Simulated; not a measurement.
# How long does CCSD(T) take for SiNH4O2?

SiNH4O2 (SMILES N[SiH]([O])O) has 8 atoms, and is taken here as neutral and with spin multiplicity 2. A run at the CCSD(T)/def2-QZVPP level (361 basis functions) took 53 s, on one NVIDIA H100 GPU and 2 threads of an AMD EPYC 7R13 (Zen 3).

Neighbour distances include: Si–O 1.64 to 1.65 Å, Si–N 1.69 Å, Si–H 1.50 Å, O–H 0.96 Å. Single points, computed with an electronic-structure code. Settings: unrestricted.

| Method | Basis | Energy (hartree) | Correlation energy (hartree) | Dipole (D) | Wall time | Hardware | Notes |
| --- | --- | --- | --- | --- | --- | --- | --- |
| PBE-D4 | def2-TZVPP (191 functions) | −496.87847 | – | 2.10 | 9.0 s | 2 threads, AMD EPYC 7R13 (Zen 3) | also forces |
| r²SCAN-D4 | def2-TZVPP (191 functions) | −497.12841 | – | 1.80 | 12 s | 2 threads, AMD EPYC 7R13 (Zen 3) | also forces |
| B3LYP-D4 | def2-TZVPP (191 functions) | −497.28552 | – | 1.74 | 14 s | 2 threads, AMD EPYC 7R13 (Zen 3) | also forces |
| PBE0-D4 | def2-TZVPP (191 functions) | −496.90956 | – | – | 12 s | 2 threads, AMD EPYC 7R13 (Zen 3) |  |
| ωB97M-V | def2-TZVPP (191 functions) | −497.16851 | – | 1.61 | 46 s | 2 threads, AMD EPYC 7R13 (Zen 3) | also forces |
| B2PLYP | def2-TZVPP (191 functions) | −496.99562 | – | – | 20 s | 2 threads, AMD EPYC 7R13 (Zen 3) | 8 frozen orbitals |
| CCSD(T) | def2-TZVPP (191 functions) | −496.44697 | −0.81517 | – | 33 s | 1 × NVIDIA H100 + 2 threads, AMD EPYC 7R13 (Zen 3) | 8 frozen orbitals |
| CCSD(T) | def2-QZVPP (361 functions) | −496.52591 | −0.87432 | – | 53 s | 1 × NVIDIA H100 + 2 threads, AMD EPYC 7R13 (Zen 3) | 8 frozen orbitals |

No ratio to PBE-D4/def2-TZVPP is drawn for the higher levels, because of different hardware or settings or searches for a lower state. A busy host probably lengthened the runs of CCSD(T)/def2-TZVPP and CCSD(T)/def2-QZVPP.

The CCSD(T)/def2-QZVPP run was launched with `dft run in.yaml --threads 2 --pin off --events-out ev --progress --plain --max-ram 32768MiB --backend cuda --devices 0, --max-vram 18GiB`.

Each time is the wall time of a single run on a shared host, where other jobs can slow it. Other jobs may have used the GPU too. The times of the program are those of a development build of December 2026. Unless noted, its times include a search for a lower state from other starts. The results hold for the settings shown, and need not be converged.
